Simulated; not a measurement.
# The cost of calculations on CH6AlCuN

CH6AlCuN (SMILES C[NH2+][AlH][Cu]) has 10 atoms, and is taken here with a charge of +1 and with spin multiplicity 1. A run at the r²SCAN-D4/def2-SVP level (107 basis functions) took 2.1 s, on 2 threads of an Intel Xeon Platinum 8259CL (Cascade Lake). Every run below took under ten seconds.

Neighbour distances include: Cu–Al 2.33 Å, Al–N 2.03 Å, C–N 1.48 Å, Al–H 1.56 Å. Single points, computed with an electronic-structure code. Hardware for each run: 2 threads of an Intel Xeon Platinum 8259CL (Cascade Lake).
- r²SCAN-D4 (def2-SVP, 107 functions; no search from other starts): 2.1 s; energy −1978.71737 hartree, HOMO–LUMO gap 3.19 eV
- HF (STO-3G, 43 functions): 2.2 s; energy −1953.83998 hartree

No ratio is drawn from the two times, since the runs differ in settings.

The r²SCAN-D4/def2-SVP run was launched with `dft run input.yaml --threads 2 --pin off --max-ram 4350MiB --events-out events.jsonl --progress --plain --runs-dir runs`.

Times are wall-clock times, each measured once on a host shared with other jobs, which makes it rough. The program was a development build of December 2026, and later builds may differ in speed. Unless noted, its times include a search for a lower state from other starts. The results hold for the settings shown, and need not be converged.
